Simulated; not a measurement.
# BNH4OClF at 2 levels of theory: results, times and hardware

BNH4OClF has 9 atoms, and is taken here as neutral and with spin multiplicity 1. A geometry optimisation at the PBE0-D4/def2-SVP level (94 basis functions) finished in 66 s, on 2 threads of an Arm Neoverse N1. Every run below took under five minutes.

Neighbour distances at the start include: B–Cl 1.77 Å, B–F 1.32 Å, B–O 1.38 Å, O–H 0.96 Å. No bond of normal length joins BHOClF and NH3, which come within 2.22 Å. Geometry optimisation, run with an electronic-structure code. Settings: def2-SVP (94 functions). PBE0-D4 took 66 s on 2 threads of an Arm Neoverse N1. Result: energy −716.70576 hartree, dipole 5.03 D.

Neighbour distances at the start include: B–Cl 1.81 Å, B–F 1.33 Å, B–O 1.36 Å, O–H 0.98 Å. No bond of normal length joins BHOClF and NH3, which come within 2.12 Å. Geometry optimisation, run with an electronic-structure code. Settings: 6-31G* (87 functions). BLYP took 46 s on 2 threads of an Arm Neoverse V1. Result: energy −717.35148 hartree, dipole 5.10 D.

The PBE0-D4/def2-SVP run was launched with `dft run input.yaml --threads 2 --pin off --max-ram 3072MiB --backend cpu --events-out ev --progress --plain --runs-dir out`.

Each time is the wall time of a single run on a host shared with other jobs, which makes it rough. The times of the program are those of a development build of December 2026. Unless noted, its times include a search for a lower state from other starts. Results belong to these settings; their convergence is not shown here.
